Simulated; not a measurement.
# How long does r²SCAN take for C3H5NO2?

C3H5NO2 (SMILES C=NCOC=O) has 11 atoms, and is taken here as neutral and with spin multiplicity 1. A run at the r²SCAN-D4/def2-SVP level (109 basis functions) finished in 2.0 s, on 2 threads of an Intel Xeon at 2.7 GHz.

Neighbour distances: C–O 1.19 to 1.42 Å, C–N 1.25 to 1.43 Å, C–H 1.08 to 1.11 Å. Single points, computed with an electronic-structure code. Each one ran with 2 threads of an Intel Xeon at 2.7 GHz.
- r²SCAN-D4 (def2-SVP, 109 functions; no search from other starts): 2.0 s; energy −322.07608 hartree
- HF (STO-3G, 35 functions): 0.33 s; energy −316.47468 hartree

No cost ratio is given, since the runs differ in settings.

The r²SCAN-D4/def2-SVP run was launched with `dft run input.yaml --threads 2 --pin off --max-ram 4350MiB --events-out events.jsonl --progress --plain --runs-dir runs`.

Each time is the wall time of a single run on a host shared with other jobs, which makes it rough. The times of the program are those of a development build of December 2026. Unless noted, its times include a search for a lower state from other starts. Results belong to these settings; their convergence is not shown here.
